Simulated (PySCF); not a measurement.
Ir3 at 4 levels of theory: results, times and hardware

Ir3 has 3 atoms, and is taken here with a charge of −1 and with spin multiplicity 3, which need not be its ground state. A run at the ωB97X level (96 basis functions) took 12 s in PySCF, on 2 threads of an Arm Neoverse V1, building on an earlier run.

Neighbour distances: Ir–Ir 2.25 Å. Single points with forces, computed with PySCF 2.14.0. Settings: Ir def2-SVP with ECP60 (96 functions); unrestricted; density fitting; started from an earlier run. Hardware for each run: 2 threads of an Arm Neoverse V1.

Method  Energy (hartree)  Wall time
BLYP    −313.02410        6.1 s
PBE     −313.18816        5.8 s
M06-L   −313.17271        12 s
ωB97X   −312.89564        12 s

No ratio to PBE is drawn for M06-L or ωB97X, because of a start from an earlier run. The highest filled level lies above zero in at least one run, where the extra charge is then held only by the finite basis.

The ωB97X run was launched with:
    OMP_NUM_THREADS=2 python run.py

Each time is the wall time of a single run on a host shared with other jobs, which makes it rough. The results hold for the settings shown, and need not be converged.
